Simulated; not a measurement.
# What r²SCAN and CCSD(T) cost for C4H8BN

C4H8BN (SMILES BC=CC=CN) has 14 atoms, and is taken here as neutral and with spin multiplicity 1. A run at the CCSD(T)/def2-SVP level (124 basis functions) needed 7.2 s, on 2 threads of an Intel Xeon 6975P-C (Granite Rapids). Every run below took under ten seconds.

Neighbour distances include: C–N 1.35 Å, C–C 1.36 to 1.43 Å, B–C 1.52 Å, N–H 1.01 Å. Single points, computed with an electronic-structure code. Each run used 2 threads of an Intel Xeon 6975P-C (Granite Rapids).
- MP2 (def2-TZVPP, 298 functions; 6 frozen orbitals): 6.3 s; energy −236.26204 hartree, correlation energy −0.95391 hartree
- CCSD(T) (def2-SVP, 124 functions; 6 frozen orbitals): 7.2 s; energy −235.91632 hartree, correlation energy −0.87022 hartree

No cost ratio is given, since the runs differ in settings.

Another geometry was used too. Neighbour distances include: C–N 1.36 Å, C–C 1.35 to 1.43 Å, B–C 1.52 Å, N–H 1.00 to 1.01 Å. Single point, computed with an electronic-structure code. Settings: def2-SVP (124 functions); no search from other starts. r²SCAN-D4 took 1.2 s on 2 threads of an Intel Xeon 6975P-C (Granite Rapids). Result: energy −236.47129 hartree, HOMO–LUMO gap 2.92 eV.

The CCSD(T)/def2-SVP run was launched with `dft run input.yaml --threads 2 --pin off --max-ram 5220MiB --events-out events.jsonl --progress --plain --runs-dir runs`.

Times are wall-clock times, each measured once on a shared host, where other jobs can slow it. The program was a development build of December 2026, and later builds may differ in speed. Unless noted, its times include a search for a lower state from other starts. Results belong to these settings; their convergence is not shown here.
